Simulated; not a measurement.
# MgAl15N16 at 3 levels of theory: results, times and hardware

The system is a supercell of composition MgAl15N16 with a charge of −1 per cell. A run at the HSE06 level (32 atoms, 1×1×1 shifted k mesh) took 6.0 s, on one NVIDIA H100 GPU and 2 threads of an AMD EPYC 7R13 (Zen 3), building on an earlier run. Every run below took under ten seconds.

Cell: 32 atoms, edges of 6.260, 6.260 and 10.035 Å, angles of 90°, 90° and 120°, 10.64 Å³ per atom. Single points with forces, run with an electronic-structure code. Settings: a 1×1×1 shifted k mesh; no spin polarisation. Each one ran with one NVIDIA H100 GPU and 2 threads of an AMD EPYC 7R13 (Zen 3).
- PBE (plane waves to 550 eV with PAW (an earlier set)): 3.6 s; gap 5.34 eV, largest force 0.013 eV/Å
- r²SCAN (plane waves to 500 eV with PAW (an earlier set)): 3.3 s; gap 5.96 eV, largest force 0.091 eV/Å
- HSE06 (plane waves to 420 eV with PAW (an earlier set); started from an earlier run; also populations and analysis of states): 6.0 s; gap 6.76 eV, largest force 0.079 eV/Å

No ratio to PBE is drawn for r²SCAN or HSE06, since the runs differ in settings.

Each time is the wall time of a single run on a host shared with other jobs, which makes it rough. Other jobs may have used the GPU too. The program was a development build of December 2026, and later builds may differ in speed. Gaps lie between the cell's highest filled and lowest empty level on the k mesh. The 1×1×1 mesh is coarse, and a denser one would cost more. The results hold for the settings shown, and need not be converged.
